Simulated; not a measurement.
# How long does r²SCAN take for GeSi2NH6Cl?

GeSi2NH6Cl (SMILES [SiH3][N]1[SiH2][Cl+][GeH-]1) has 11 atoms, and is taken here as neutral and with spin multiplicity 1. A run at the r²SCAN-D4/def2-SVP level (130 basis functions) took 2.9 s, on 2 threads of an Intel Xeon Platinum 8259CL (Cascade Lake). Every run below took under ten seconds.

Neighbour distances include: Ge–Cl 2.48 Å, Ge–N 2.02 Å, Si–Cl 2.13 Å, Si–N 1.68 to 1.73 Å. Single points, run with an electronic-structure code. Each one ran with 2 threads of an Intel Xeon Platinum 8259CL (Cascade Lake).
- r²SCAN-D4 (def2-SVP, 130 functions; no search from other starts): 2.9 s; energy −3173.85653 hartree, HOMO–LUMO gap 3.27 eV
- HF (STO-3G, 56 functions): 0.54 s; energy −3134.81865 hartree

No cost ratio is given, since the runs differ in settings.

The r²SCAN-D4/def2-SVP run was launched with `dft run input.yaml --threads 2 --pin off --max-ram 6090MiB --events-out events.jsonl --progress --plain --runs-dir runs`.

Each time is the wall time of a single run on a shared host, where other jobs can slow it. The times of the program are those of a development build of December 2026. Unless noted, its times include a search for a lower state from other starts. The results hold for the settings shown, and need not be converged.
